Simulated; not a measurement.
# The cost of calculations on GeSi2NH6Cl

GeSi2NH6Cl has 11 atoms, and is taken here with a charge of −1 and with spin multiplicity 2. A run at the B2PLYP/cc-pVTZ-DK level (259 basis functions) took 17 s, on 4 threads of an AMD EPYC 9R45 (Zen 5). Every run below took under a minute.

Neighbour distances: Ge–Cl 2.22 Å, Ge–N 1.85 Å, Si–N 1.76 to 1.78 Å, Si–H 1.49 to 1.50 Å. Single point, computed with an electronic-structure code. Settings: def2-SVPD (181 functions); unrestricted; no search from other starts. PBE0 took 8.7 s on 2 threads of an Intel Xeon Platinum 8259CL (Cascade Lake). Result: energy −3173.32553 hartree.

Another geometry was used too. Neighbour distances: Ge–Cl 2.21 Å, Ge–N 1.85 Å, Si–N 1.74 to 1.75 Å, Si–H 1.48 to 1.49 Å. Single point, run with an electronic-structure code. Settings: cc-pVTZ-DK (259 functions); unrestricted. B2PLYP (25 frozen orbitals) took 17 s on 4 threads of an AMD EPYC 9R45 (Zen 5). Result: energy −3198.38476 hartree.

The B2PLYP/cc-pVTZ-DK run was launched with `dft run in.yaml --threads 4 --pin off --events-out ev --progress --plain --max-ram 11315MiB`.

Times are wall-clock times, each measured once on a host shared with other jobs, which makes it rough. The times of the program are those of a development build of December 2026. Unless noted, its times include a search for a lower state from other starts. Results belong to these settings; their convergence is not shown here.
